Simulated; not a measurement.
# The cost of calculations on C2HNNa

C2HNNa (SMILES [C]1[N]2[CH][Na]12) has 5 atoms, and is taken here as neutral and with spin multiplicity 2. A run at the r²SCAN-D4/def2-SVP level (62 basis functions) took 1.9 s, on 1 thread of an Intel Xeon Platinum 8488C (Sapphire Rapids). Every run below took under ten seconds.

Neighbour distances: Na–N 2.16 Å, Na–C 2.30 to 2.31 Å, C–N 1.19 to 1.30 Å, C–H 1.09 Å. Single points, computed with an electronic-structure code. Settings: unrestricted. Each run used 1 thread of an Intel Xeon Platinum 8488C (Sapphire Rapids).

| Method | Basis | Energy (hartree) | Wall time | Notes |
| --- | --- | --- | --- | --- |
| r²SCAN-D4 | def2-SVP (62 functions) | −293.47235 | 1.9 s | no search from other starts |
| HF | STO-3G (25 functions) | −288.83173 | 0.14 s |  |

No ratio is drawn from the two times, since the runs differ in settings. ⟨S²⟩ of the unrestricted determinant reaches 0.92, against 0.75 for a pure spin state.

The r²SCAN-D4/def2-SVP run was launched with `dft run input.yaml --threads 1 --pin off --max-ram 2610MiB --events-out events.jsonl --progress --plain --runs-dir runs`.

Times are wall-clock times, each measured once on a shared host, where other jobs can slow it. The program was a development build of December 2026, and later builds may differ in speed. Unless noted, its times include a search for a lower state from other starts. Results belong to these settings; their convergence is not shown here.
